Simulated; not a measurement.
# Timings for C4H9NSi: r²SCAN, CCSD(T) and more

C4H9NSi (SMILES CC(C#N)C[SiH3]) has 15 atoms, and is taken here as neutral and with spin multiplicity 1. A run at the CCSD(T)/def2-SVP level (133 basis functions) took 9.6 s, on 2 threads of an Intel Xeon 6975P-C (Granite Rapids). Every run below took under ten seconds.

Neighbour distances include: Si–C 1.89 Å, C–N 1.16 Å, C–C 1.47 to 1.54 Å, Si–H 1.49 to 1.50 Å. Single points, run with an electronic-structure code. Hardware for each run: 2 threads of an Intel Xeon 6975P-C (Granite Rapids).

| Method | Basis | Energy (hartree) | Correlation energy (hartree) | Wall time | Notes |
| --- | --- | --- | --- | --- | --- |
| MP2 | def2-TZVPP (323 functions) | −501.16379 | −0.98798 | 7.5 s | 10 frozen orbitals |
| CCSD(T) | def2-SVP (133 functions) | −500.74302 | −0.90556 | 9.6 s | 10 frozen orbitals |

No cost ratio is given, since the runs differ in settings.

Another geometry was used too. Neighbour distances include: Si–C 1.91 Å, C–N 1.14 Å, C–C 1.44 to 1.53 Å, Si–H 1.46 to 1.47 Å. Single point, computed with an electronic-structure code. Settings: def2-SVP (133 functions); no search from other starts. r²SCAN-D4 took 1.4 s on 2 threads of an Intel Xeon 6975P-C (Granite Rapids). Result: energy −501.65717 hartree, HOMO–LUMO gap 7.94 eV.

The CCSD(T)/def2-SVP run was launched with `dft run input.yaml --threads 2 --pin off --max-ram 5220MiB --events-out events.jsonl --progress --plain --runs-dir runs`.

Times are wall-clock times, each measured once on a shared host, where other jobs can slow it. The times of the program are those of a development build of December 2026. Unless noted, its times include a search for a lower state from other starts. Results belong to these settings; their convergence is not shown here.
